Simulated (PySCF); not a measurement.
# Timings for CeH4S2: PBE, M06-L and more

CeH4S2 has 7 atoms, and is taken here with a charge of +3 and with spin multiplicity 1. A run at the M06-L level (89 basis functions) took 4.6 s in PySCF, on 2 threads of an Arm Neoverse V2, building on an earlier run. Every run below took under ten seconds.

Neighbour distances: Ce–S 2.93 Å, S–H 1.37 Å. Single points with forces, computed with PySCF 2.14.0. Settings: Ce lcecp-1-SVP with ECP47, S def2-SVP, H def2-SVP (89 functions); density fitting; one f electron in the core, outside the multiplicity; started from an earlier run. Hardware for each run: 2 threads of an Arm Neoverse V2.

| Method | Energy (hartree) | HOMO–LUMO gap (eV) | Wall time |
| --- | --- | --- | --- |
| BP86 | −829.72613 | 2.55 | 3.6 s |
| PBE | −829.24687 | 2.51 | 3.5 s |
| M06-L | −829.60082 | 3.12 | 4.6 s |
| HF | −827.85341 | 10.37 | 1.6 s |

No ratio to PBE is drawn for M06-L, because of a start from an earlier run.

The M06-L run was launched with `OMP_NUM_THREADS=2 python run.py`.

Each time is the wall time of a single run on a shared host, where other jobs can slow it. The results hold for the settings shown, and need not be converged.
